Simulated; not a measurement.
C2H7BN2Si at 8 levels of theory: results, times and hardware

C2H7BN2Si (SMILES CB(N)[SiH2]C#N) has 13 atoms, and is taken here as neutral and with spin multiplicity 1. A run at the CCSD(T)/def2-TZVPP level (295 basis functions) needed 18 min, on 4 threads of an Arm Neoverse V1.

Neighbour distances include: Si–C 1.86 Å, B–Si 2.03 Å, C–N 1.15 Å, B–N 1.39 Å. Single points, run with an electronic-structure code. Each one ran with 4 threads of an Arm Neoverse V1.

Method     Basis                       Energy (hartree)  Correlation energy (hartree)  HOMO–LUMO gap (eV)  Dipole (D)  Wall time  Notes
PBE-D4     def2-TZVPP (295 functions)  −503.98565        –                             5.18                5.53        4.0 s      also forces
r²SCAN-D4  def2-TZVPP (295 functions)  −504.25622        –                             5.64                5.55        7.0 s      also forces
B3LYP-D4   def2-TZVPP (295 functions)  −504.45894        –                             6.95                5.53        8.5 s      also forces
PBE0-D4    def2-TZVPP (295 functions)  −504.03120        –                             7.31                –           4.9 s
ωB97X-V    def2-TZVPP (295 functions)  −504.30002        –                             11.81               –           12 s
B2PLYP     def2-TZVPP (295 functions)  −504.11025        –                             –                   –           9.5 s      10 frozen orbitals
MP2        def2-QZVPP (565 functions)  −503.50337        −1.00712                      –                   –           52 s       10 frozen orbitals
CCSD(T)    def2-TZVPP (295 functions)  −503.51164        −1.03352                      –                   –           18 min     10 frozen orbitals

At the same numerical settings on the same kind of machine, r²SCAN-D4/def2-TZVPP took about 1.7 times as long as PBE-D4/def2-TZVPP, and B3LYP-D4/def2-TZVPP about 2.1 times. No ratio to PBE-D4/def2-TZVPP is drawn for the other higher levels, since the runs differ in settings.

The CCSD(T)/def2-TZVPP run was launched with:
    dft run in.yaml --threads 4 --pin off --events-out ev --progress --plain --max-ram 10444MiB

Each time is the wall time of a single run on a shared host, where other jobs can slow it. The program was a development build of December 2026, and later builds may differ in speed. Unless noted, its times include a search for a lower state from other starts. Results belong to these settings; their convergence is not shown here.
